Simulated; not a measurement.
# The cost of calculations on CH2MgNNa

CH2MgNNa (SMILES [Na][Mg-]1[CH]=[NH+]1) has 6 atoms, and is taken here as neutral and with spin multiplicity 1. A run at the r²SCAN-D4/def2-SVP level (71 basis functions) finished in 2.6 s, on 1 thread of an Arm Neoverse V2.

Neighbour distances include: Na–Mg 2.68 Å, Mg–N 2.13 Å, Mg–C 2.17 Å, C–N 1.29 Å. Single points, run with an electronic-structure code. Hardware for each run: 1 thread of an Arm Neoverse V2.
- r²SCAN-D4 (def2-SVP, 71 functions; no search from other starts): 2.6 s; energy −456.07417 hartree
- HF (STO-3G, 30 functions): 0.12 s; energy −449.07983 hartree

No ratio is drawn from the two times, since the runs differ in settings.

The r²SCAN-D4/def2-SVP run was launched with `dft run input.yaml --threads 1 --pin off --max-ram 2610MiB --events-out events.jsonl --progress --plain --runs-dir runs`.

Times are wall-clock times, each measured once on a shared host, where other jobs can slow it. The program was a development build of December 2026, and later builds may differ in speed. Unless noted, its times include a search for a lower state from other starts. Results belong to these settings; their convergence is not shown here.
